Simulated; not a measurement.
The cost of calculations on C5H8N2

C5H8N2 (SMILES CN1[C]N(C)C=C1) has 15 atoms, and is taken here as neutral and with spin multiplicity 1. A run at the CCSD(T)/def2-SVP level (138 basis functions) finished in 25 s, on 4 threads of an Arm Neoverse V1. Every run below took under a minute.

Neighbour distances: C–N 1.36 to 1.44 Å, C–C 1.35 Å, C–H 1.08 to 1.09 Å. Single points, run with an electronic-structure code. Each one ran with 4 threads of an Arm Neoverse V1.

Method     Basis                       Energy (hartree)  Correlation energy (hartree)  HOMO–LUMO gap (eV)  Dipole (D)  Wall time  Notes
LDA        def2-TZVPP (329 functions)  −302.22220        –                             4.29                –           2.1 s
revPBE-D4  def2-TZVPP (329 functions)  −304.86535        –                             4.47                –           3.5 s
B97M-V     def2-TZVPP (329 functions)  −304.89907        –                             5.21                –           14 s
r²SCAN-D4  def2-TZVPP (329 functions)  −304.73522        –                             5.00                2.47        8.0 s      also forces
HSE06-D4   def2-TZVPP (329 functions)  −304.54273        –                             6.03                –           6.0 s
LC-ωPBE    def2-TZVPP (329 functions)  −304.70734        –                             11.91               –           4.2 s
PBE0-D4    def2-TZVPP (329 functions)  −304.56039        –                             6.81                –           5.0 s
PBE-QIDH   def2-TZVPP (329 functions)  −304.50092        –                             –                   –           12 s       7 frozen orbitals
MP2        def2-TZVPP (329 functions)  −304.17059        −1.21699                      –                   –           7.5 s      7 frozen orbitals
RPA@PBE    def2-TZVPP (329 functions)  −304.83159        −1.94624                      –                   –           11 s       7 frozen orbitals
CCSD(T)    def2-SVP (138 functions)    −303.70745        −1.08827                      –                   –           25 s       7 frozen orbitals

On like hardware and at like settings, PBE-QIDH/def2-TZVPP took about 5.6 times as long as LDA/def2-TZVPP, MP2/def2-TZVPP about 3.6 times and RPA@PBE/def2-TZVPP about 5.3 times. No ratio to LDA/def2-TZVPP is drawn for r²SCAN-D4/def2-TZVPP or CCSD(T)/def2-SVP, since the runs differ in settings.

The CCSD(T)/def2-SVP run was launched with:
    dft run in.yaml --threads 4 --pin off --events-out ev --progress --plain --max-ram 11315MiB

Times are wall-clock times, each measured once on a host shared with other jobs, which makes it rough. The program was a development build of December 2026, and later builds may differ in speed. Unless noted, its times include a search for a lower state from other starts. Results belong to these settings; their convergence is not shown here.
